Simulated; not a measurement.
C6H3FN2 at 2 levels of theory: results, times and hardware

C6H3FN2 (SMILES N#Cc1cnccc1F) has 12 atoms, and is taken here as neutral and with spin multiplicity 3, which need not be its ground state. A run at the PBE0/def2-SVPD level (207 basis functions) finished in 14 s, on 4 threads of an Arm Neoverse V2. Every run below took under a minute.

Neighbour distances: C–F 1.33 Å, C–N 1.16 to 1.34 Å, C–C 1.39 to 1.43 Å, C–H 1.09 to 1.10 Å. Single point, run with an electronic-structure code. Settings: def2-SVPD (207 functions); unrestricted. PBE0 took 14 s on 4 threads of an Arm Neoverse V2. Result: energy −438.82524 hartree.

Another geometry was used too. Neighbour distances: C–F 1.34 Å, C–N 1.15 to 1.32 Å, C–C 1.38 to 1.41 Å, C–H 1.08 Å. Single point, computed with an electronic-structure code. Settings: def2-SVP (141 functions); unrestricted; no search from other starts. r²SCAN-D4 took 4.5 s on 4 threads of an Arm Neoverse V2. Result: energy −439.05786 hartree.

The PBE0/def2-SVPD run was launched with:
    dft run input.yaml --threads 4 --pin off --max-ram 7830MiB --events-out events.jsonl --progress --plain --runs-dir runs

Each time is the wall time of a single run on a host shared with other jobs, which makes it rough. The times of the program are those of a development build of December 2026. Unless noted, its times include a search for a lower state from other starts. The results hold for the settings shown, and need not be converged.
